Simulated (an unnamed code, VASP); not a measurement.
# SrTa2As4: results and run times by method

The system is a crystal of composition SrTa2As4. A relaxation of cell and atoms at the r²SCAN+rVV10 level (7 atoms, 6×6×6 k mesh) needed 2.3 min in the unnamed code, on 4 threads of an Arm Neoverse V1.

Starting cell: 7 atoms, space group I-42m, edges of 8.094 Å, angles of 141.6°, 141.6° and 55.4°, 28.95 Å³ per atom. Relaxation of cell and atoms, run with the unnamed code. Settings: plane waves to 500 eV with PAW; a 6×6×6 k mesh; no spin polarisation. r²SCAN+rVV10 took 2.3 min on 4 threads of an Arm Neoverse V1. Result: relaxed volume 30.89 Å³/atom, gap 0.11 eV.

The cell is the same as at the start above. Single point with forces and stress, run with VASP 6.6.1. Settings: plane waves to 500 eV with PAW (As, Sr_sv, Ta_pv); a 6×6×6 k mesh; no spin polarisation; PBEsol. Result: no gap, pressure 0.2 GPa, largest force 0.042 eV/Å.

The r²SCAN+rVV10 run was launched with `dft run input.yaml --threads 4 --pin off --max-ram 4608MiB --backend cpu --events-out ev --progress --plain --runs-dir out`.

Times are wall-clock times, each measured once on a shared host, where other jobs can slow it. The unnamed code was a development build of December 2026, and later builds may differ in speed. Gaps are read on the k mesh, which can miss the band edges. Results belong to these settings; their convergence is not shown here.
